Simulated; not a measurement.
C2H6BeFSi at 2 levels of theory: results, times and hardware

C2H6BeFSi has 11 atoms, and is taken here with a charge of +1 and with spin multiplicity 1. A run at the r²SCAN-D4/def2-SVP level (99 basis functions) finished in 0.74 s, on 2 threads of an Intel Xeon 6975P-C (Granite Rapids). Every run below took under ten seconds.

Neighbour distances include: Si–F 1.82 Å, Si–C 1.89 Å, Be–F 1.47 Å, C–C 1.32 Å. Single points, computed with an electronic-structure code. Each run used 2 threads of an Intel Xeon 6975P-C (Granite Rapids).

Method     Basis                    Energy (hartree)  Wall time  Notes
r²SCAN-D4  def2-SVP (99 functions)  −483.26808        0.74 s     no search from other starts
HF         STO-3G (35 functions)    −476.23582        0.10 s

No cost ratio is given, since the runs differ in settings.

The r²SCAN-D4/def2-SVP run was launched with:
    dft run input.yaml --threads 2 --pin off --max-ram 4350MiB --events-out events.jsonl --progress --plain --runs-dir runs

Each time is the wall time of a single run on a host shared with other jobs, which makes it rough. The times of the program are those of a development build of December 2026. Unless noted, its times include a search for a lower state from other starts. Results belong to these settings; their convergence is not shown here.
